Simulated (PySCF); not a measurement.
# What PBE0 and B3LYP cost for C4H3BF4

C4H3BF4 (SMILES FB(F)C1=CC(F)(F)C1) has 12 atoms, and is taken here as neutral and with spin multiplicity 1. A TDDFT calculation at the B3LYP/def2-SVPD level (216 basis functions) needed 36 s in PySCF, on 1 thread of an Arm Neoverse V1.

Neighbour distances include: C–F 1.35 Å, B–F 1.31 Å, C–C 1.35 to 1.55 Å, B–C 1.55 Å. TDDFT calculation with polarisability, computed with PySCF 2.14.0 (with in-house routines). Settings: def2-SVPD (216 functions); density fitting. B3LYP (8 singlets and 3 triplets) took 36 s on 1 thread of an Arm Neoverse V1. Result: lowest singlet excitation 5.63 eV, HOMO–LUMO gap 6.04 eV.

The geometry is the same as above. NMR calculation with field gradients, computed with PySCF 2.14.0 (with in-house routines). Settings: pcSseg-1 (168 functions); density fitting. PBE0 took 19 s on 1 thread of an Arm Neoverse V1. Result: mean C shielding 63.4 ppm, mean H shielding 27.08 ppm, HOMO–LUMO gap 6.51 eV.

Times are wall-clock times, each measured once on a host shared with other jobs, which makes it rough. Results belong to these settings; their convergence is not shown here.
